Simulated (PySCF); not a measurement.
# Timings for C5H6N2: mPW1PW91 and PBE0

C5H6N2 (SMILES C=Cc1c[nH]cn1) has 13 atoms, and is taken here as neutral and with spin multiplicity 1. A TDDFT calculation at the PBE0/def2-SVPD level (188 basis functions) needed 21 s in PySCF, on 1 thread of an Intel Xeon Platinum 8488C (Sapphire Rapids). Every run below took under a minute.

Neighbour distances: C–N 1.30 to 1.37 Å, C–C 1.33 to 1.45 Å, N–H 1.01 Å, C–H 1.07 to 1.08 Å. TDDFT calculations with polarisability, computed with PySCF 2.14.0 (with in-house routines). Settings: density fitting. Each run used 1 thread of an Intel Xeon Platinum 8488C (Sapphire Rapids).

| Method | Basis | Lowest singlet excitation (eV) | HOMO–LUMO gap (eV) | Wall time | Notes |
| --- | --- | --- | --- | --- | --- |
| PBE0 | def2-SVPD (188 functions) | 5.50 | 5.95 | 21 s | 6 singlets and 2 triplets |
| mPW1PW91 | 6-311+G(2d,p) (225 functions) | 5.03 | 5.87 | 22 s | 6 singlets; Tamm–Dancoff; also fields on a grid |

No ratio is drawn from the two times, since the runs differ in settings.

Times are wall-clock times, each measured once on a host shared with other jobs, which makes it rough. Results belong to these settings; their convergence is not shown here.
